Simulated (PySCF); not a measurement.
# Timings for BeH4O2F2: CAM-B3LYP and PBE0

BeH4O2F2 has 9 atoms, and is taken here as neutral and with spin multiplicity 1. An NMR calculation at the PBE0/pcSseg-2 level (221 basis functions) finished in 22 s in PySCF, on 1 thread of an Arm Neoverse V1. Every run below took under a minute.

Neighbour distances: Be–F 1.48 Å, Be–O 1.77 Å, O–H 0.96 to 0.97 Å. TDDFT calculation with polarisability, run with PySCF 2.14.0 (with in-house routines). Settings: def2-SVPD (136 functions); density fitting. CAM-B3LYP (6 singlets and 2 triplets) took 15 s on 1 thread of an Arm Neoverse V1. Result: lowest singlet excitation 8.18 eV, HOMO–LUMO gap 11.18 eV.

The geometry is the same as above. NMR calculation with field gradients, run with PySCF 2.14.0 (with in-house routines). Settings: pcSseg-2 (221 functions); density fitting. PBE0 took 22 s on 1 thread of an Arm Neoverse V1. Result: mean H shielding 28.50 ppm, HOMO–LUMO gap 8.88 eV.

Each time is the wall time of a single run on a host shared with other jobs, which makes it rough. Results belong to these settings; their convergence is not shown here.
